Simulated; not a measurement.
NO2F3 at 6 levels of theory: results, times and hardware

NO2F3 (SMILES FF.O=[N+]([O-])F) has 6 atoms, and is taken here as neutral and with spin multiplicity 1. A run at the B3LYP/cc-pVTZ level (180 basis functions) took 9.7 s, on 1 thread of an Intel Xeon at 2.5 GHz (Skylake/Cascade Lake).

Neighbour distances: F–F 1.38 Å, N–F 1.54 Å, N–O 1.15 Å. No bond of normal length joins F2 and NO2F, which come within 2.98 Å. Single points, computed with an electronic-structure code. Settings: cc-pVTZ (180 functions). Each run used 1 thread of an Intel Xeon at 2.5 GHz (Skylake/Cascade Lake).

Method       Energy (hartree)  Wall time
BLYP         −504.58592        9.7 s
SVWN5        −501.26333        6.7 s
B97M-V       −504.43096        20 s
B3LYP        −504.59147        9.7 s
PBE0-D3(BJ)  −504.09743        14 s
r²SCAN50     −504.18377        18 s

No ratio to BLYP is drawn for the higher levels, because of possibly different loads on the hosts. A busy host probably lengthened several of these runs.

The B3LYP run was launched with:
    dft run in.yaml --threads 1 --pin off --max-ram 2610MiB --events-out events.jsonl --progress --plain --runs-dir runs

Times are wall-clock times, each measured once on a shared host, where other jobs can slow it. The program was a development build of December 2026, and later builds may differ in speed. Unless noted, its times include a search for a lower state from other starts. The results hold for the settings shown, and need not be converged.
